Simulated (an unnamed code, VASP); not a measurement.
# Cu14Zn at 2 levels of theory: results, times and hardware

The system is a slab of composition Cu14Zn. A relaxation of the atoms at the r²SCAN level (15 atoms, 6×6×1 k mesh) finished in 31 s in the unnamed code, on 4 threads of an AMD EPYC 9R45 (Zen 5).

Starting cell: 15 atoms, edges of 4.383, 4.383 and 20.265 Å, angles of 90°, 90° and 120°. Relaxation of the atoms, computed with the unnamed code. Settings: plane waves to 500 eV with PAW (an earlier set); a 6×6×1 k mesh; no spin polarisation. r²SCAN took 31 s on 4 threads of an AMD EPYC 9R45 (Zen 5). Result: no gap.

Another structure of this composition, at the start: 15 atoms, edges of 4.444, 4.444 and 20.380 Å, angles of 90°, 90° and 120°. Relaxation of the atoms, run with VASP 6.6.1. Settings: plane waves to 520 eV with PAW (Cu, Zn); a 9×9×1 k mesh; no spin polarisation; PBE, with 1 MPI rank on an Intel Xeon. Result: no gap.

The r²SCAN run was launched with `dft run input.yaml --threads 4 --pin off --max-ram 10240MiB --backend cpu --events-out ev --progress --plain --runs-dir out`.

Times are wall-clock times, each measured once on a shared host, where other jobs can slow it. The times of the unnamed code are those of a development build of December 2026. The results hold for the settings shown, and need not be converged.
